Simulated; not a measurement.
# Timings for AlPN: PBE, CCSD(T) and more

AlPN has 3 atoms, and is taken here with a charge of +1 and with spin multiplicity 3, which need not be its ground state. A run at the CCSD(T)/def2-QZVPP level (197 basis functions) needed 2.0 min, on 4 threads of an Arm Neoverse V2.

Neighbour distances: Al–P 2.36 Å, P–N 1.69 Å, Al–N 1.76 Å. Single points, run with an electronic-structure code.

| Method | Basis | Energy (hartree) | Correlation energy (hartree) | Wall time | Hardware | Notes |
| --- | --- | --- | --- | --- | --- | --- |
| PBE | cc-pVDZ (50 functions) | −637.82762 | – | 3.0 s | 1 thread, Arm Neoverse V1 | unrestricted |
| r²SCAN | cc-pVDZ (50 functions) | −638.09552 | – | 8.0 s | 1 thread, Arm Neoverse V1 | unrestricted |
| HF | cc-pVDZ (50 functions) | −636.78866 | – | 2.5 s | 1 thread, Arm Neoverse V1 | unrestricted |
| B3LYP | cc-pVDZ (50 functions) | −638.20835 | – | 4.2 s | 1 thread, Arm Neoverse V1 | unrestricted |
| PBE0 | cc-pVDZ (50 functions) | −637.86851 | – | 4.3 s | 1 thread, Arm Neoverse V1 | unrestricted |
| ωB97M-V | cc-pVDZ (50 functions) | −638.13136 | – | 21 s | 1 thread, Arm Neoverse V1 | unrestricted |
| B2PLYP | cc-pVDZ (50 functions) | −637.88499 | – | 10 s | 1 thread, Arm Neoverse V1 | 11 frozen orbitals; unrestricted |
| MP2 | cc-pVDZ (50 functions) | −637.08831 | −0.31298 | 3.2 s | 1 thread, Arm Neoverse V1 | 11 frozen orbitals; restricted open-shell |
| RPA@PBE | cc-pVDZ (50 functions) | −637.23979 | −0.48369 | 4.1 s | 1 thread, Arm Neoverse V1 | 11 frozen orbitals; unrestricted |
| FIC-NEVPT4(SD)(12,7) | 6-31G (35 functions) | −636.84659 | – | 2.2 s | 1 thread, Arm Neoverse V1 | frozen core; restricted open-shell |
| CCSD(T) | cc-pVDZ (50 functions) | −637.11020 | −0.32539 | 15 s | 1 thread, Arm Neoverse V1 | 11 frozen orbitals; unrestricted |
| CCSD(T) | def2-TZVPP (115 functions) | −637.21926 | −0.39169 | 16 s | 1 × NVIDIA H100 + 2 threads, AMD EPYC 7R13 (Zen 3) | 11 frozen orbitals; unrestricted |
| CCSD(T) | def2-QZVPP (197 functions) | −637.26102 | −0.41445 | 2.0 min | 4 threads, Arm Neoverse V2 | 11 frozen orbitals; unrestricted |
| CCSDT(Q) | cc-pVDZ (50 functions) | −637.11407 | −0.32925 | 52 s | 1 thread, Arm Neoverse V1 | 11 frozen orbitals; unrestricted |

No ratio to PBE/cc-pVDZ is drawn for the higher levels, because of different hardware or settings or searches for a lower state. Some correlated runs don't start from the lowest Hartree–Fock determinant. ⟨S²⟩ of the unrestricted determinant reaches 2.31, against 2.00 for a pure spin state. CCSDT(Q)/cc-pVDZ lies 3.87 millihartree below CCSD(T)/cc-pVDZ. The T1 diagnostic reaches 0.066, so coupled cluster is less dependable here than usual.

The CCSD(T)/def2-QZVPP run was launched with `dft run in.yaml --threads 4 --pin off --events-out ev --progress --plain --max-ram 9574MiB`.

Times are wall-clock times, each measured once on a host shared with other jobs, which makes it rough. Other jobs may have used the GPU too. The program was a development build of December 2026, and later builds may differ in speed. Unless noted, its times include a search for a lower state from other starts. Results belong to these settings; their convergence is not shown here.
